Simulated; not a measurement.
# AlBPF3: results and run times by method

AlBPF3 has 6 atoms, and is taken here as neutral and with spin multiplicity 1. A run at the r²SCAN-D4/def2-SVP level (92 basis functions) needed 1.6 s, on 1 thread of an Intel Xeon Platinum 8488C (Sapphire Rapids). Every run below took under ten seconds.

Neighbour distances: P–F 1.65 Å, Al–F 1.65 Å, B–P 1.73 Å, Al–B 1.99 Å. Single points, run with an electronic-structure code. Each run used 1 thread of an Intel Xeon Platinum 8488C (Sapphire Rapids).

| Method | Basis | Energy (hartree) | HOMO–LUMO gap (eV) | Wall time | Notes |
| --- | --- | --- | --- | --- | --- |
| r²SCAN-D4 | def2-SVP (92 functions) | −907.61265 | 1.72 | 1.6 s | no search from other starts |
| HF | STO-3G (38 functions) | −894.39732 | – | 0.24 s |  |

No ratio is drawn from the two times, since the runs differ in settings.

The r²SCAN-D4/def2-SVP run was launched with `dft run input.yaml --threads 1 --pin off --max-ram 2610MiB --events-out events.jsonl --progress --plain --runs-dir runs`.

Times are wall-clock times, each measured once on a host shared with other jobs, which makes it rough. The program was a development build of December 2026, and later builds may differ in speed. Unless noted, its times include a search for a lower state from other starts. Results belong to these settings; their convergence is not shown here.
